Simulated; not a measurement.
# What HF and r²SCAN cost for Si3H2

Si3H2 (SMILES [Si]=[Si]=[SiH2]) has 5 atoms, and is taken here as neutral and with spin multiplicity 3, which need not be its ground state. A run at the r²SCAN-D4/def2-SVP level (64 basis functions) took 2.2 s, on 1 thread of an Intel Xeon 6975P-C (Granite Rapids). Every run below took under ten seconds.

Neighbour distances: Si–Si 2.17 to 2.21 Å, Si–H 1.48 Å. Single points, computed with an electronic-structure code. Settings: unrestricted. Each run used 1 thread of an Intel Xeon 6975P-C (Granite Rapids).

| Method | Basis | Energy (hartree) | Wall time | Notes |
| --- | --- | --- | --- | --- |
| r²SCAN-D4 | def2-SVP (64 functions) | −869.17575 | 2.2 s | no search from other starts |
| HF | STO-3G (29 functions) | −857.74451 | 0.66 s |  |

No cost ratio is given, since the runs differ in settings. ⟨S²⟩ of the unrestricted determinant reaches 2.53, against 2.00 for a pure spin state.

The r²SCAN-D4/def2-SVP run was launched with `dft run input.yaml --threads 1 --pin off --max-ram 2610MiB --events-out events.jsonl --progress --plain --runs-dir runs`.

Times are wall-clock times, each measured once on a shared host, where other jobs can slow it. The times of the program are those of a development build of December 2026. Unless noted, its times include a search for a lower state from other starts. Results belong to these settings; their convergence is not shown here.
